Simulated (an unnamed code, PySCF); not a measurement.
C3H8BN at 14 levels of theory: results, times and hardware

C3H8BN (SMILES BN(C)C=C) has 13 atoms, and is taken here as neutral and with spin multiplicity 1. A run at the CCSD(T)/def2-TZVPP level (267 basis functions) needed 1.7 min in the unnamed code, on 4 threads of an Intel Xeon Platinum 8488C (Sapphire Rapids).

Neighbour distances include: C–N 1.39 to 1.45 Å, B–N 1.40 Å, C–C 1.33 Å, C–H 1.08 to 1.09 Å. Single points, computed with the unnamed code. Each run used 4 threads of an Intel Xeon Platinum 8488C (Sapphire Rapids).

Method     Basis                       Energy (hartree)  Correlation energy (hartree)  HOMO–LUMO gap (eV)  Dipole (D)  Wall time  Notes
LDA        def2-TZVPP (267 functions)  −196.94853        –                             4.25                –           1.1 s
BLYP-D4    def2-TZVPP (267 functions)  −198.73432        –                             4.27                –           1.8 s
B97M-V     def2-TZVPP (267 functions)  −198.81383        –                             4.72                –           5.5 s
r²SCAN-D4  def2-TZVPP (267 functions)  −198.68630        –                             4.73                1.27        3.0 s      also forces
HSE06-D4   def2-TZVPP (267 functions)  −198.55419        –                             5.49                –           2.6 s
LC-ωPBE    def2-TZVPP (267 functions)  −198.67227        –                             11.04               –           2.1 s
PBE0-D4    def2-TZVPP (267 functions)  −198.56694        –                             6.26                –           2.2 s
B2PLYP     def2-TZVPP (267 functions)  −198.62780        –                             –                   –           4.5 s      5 frozen orbitals
MP2        def2-QZVPP (525 functions)  −198.34984        −0.86753                      –                   –           23 s       5 frozen orbitals
RPA@PBE    def2-TZVPP (267 functions)  −198.79121        −1.36813                      –                   –           4.5 s      5 frozen orbitals
CCSD(T)    def2-TZVPP (267 functions)  −198.37009        −0.89724                      –                   –           1.7 min    5 frozen orbitals

At the same numerical settings on the same kind of machine, B2PLYP/def2-TZVPP took about 3.9 times as long as LDA/def2-TZVPP, RPA@PBE/def2-TZVPP about 3.9 times and CCSD(T)/def2-TZVPP about 88 times. No ratio to LDA/def2-TZVPP is drawn for r²SCAN-D4/def2-TZVPP or MP2/def2-QZVPP, since the runs differ in settings.

The geometry is the same as above. Single points with forces, computed with PySCF 2.14.0. Hardware for each run: 1 thread of an Intel Xeon at 2.7 GHz.

Method  Basis                      Energy (hartree)  HOMO–LUMO gap (eV)  Dipole (D)
SVWN5   6-311+G** (158 functions)  −196.93271        4.23                1.41
r²SCAN  6-31G* (86 functions)      −198.59796        4.89                1.36
B3LYP   6-31G* (86 functions)      −198.74036        6.09                1.32

The CCSD(T)/def2-TZVPP run was launched with:
    dft run in.yaml --threads 4 --pin off --events-out ev --progress --plain --max-ram 10444MiB

Times are wall-clock times, each measured once on a host shared with other jobs, which makes it rough. The times of the unnamed code are those of a development build of December 2026. Unless noted, its times include a search for a lower state from other starts. Results belong to these settings; their convergence is not shown here.
